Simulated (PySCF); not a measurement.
# What CAM-B3LYP and BHandHLYP cost for C6H10OSi

C6H10OSi (SMILES O=C1C=CCC1C[SiH3]) has 18 atoms, and is taken here as neutral and with spin multiplicity 1. An NMR calculation at the BHandHLYP/def2-SVP level (166 basis functions) finished in 27 s in PySCF, on 1 thread of an Arm Neoverse V1.

Neighbour distances include: Si–C 1.92 Å, C–O 1.21 Å, C–C 1.33 to 1.54 Å, Si–H 1.46 to 1.48 Å. TDDFT calculation with polarisability, computed with PySCF 2.14.0 (with in-house routines). Settings: STO-3G (54 functions); density fitting. CAM-B3LYP (1 singlet; Tamm–Dancoff) took 5.5 s on 1 thread of an Arm Neoverse V1. Result: lowest singlet excitation 3.78 eV, HOMO–LUMO gap 8.41 eV.

The geometry is the same as above. NMR calculation with field gradients, run with PySCF 2.14.0 (with in-house routines). Settings: def2-SVP (166 functions); density fitting. BHandHLYP took 27 s on 1 thread of an Arm Neoverse V1. Result: mean C shielding 95.7 ppm, mean H shielding 28.63 ppm, HOMO–LUMO gap 8.29 eV.

Each time is the wall time of a single run on a host shared with other jobs, which makes it rough. The results hold for the settings shown, and need not be converged.
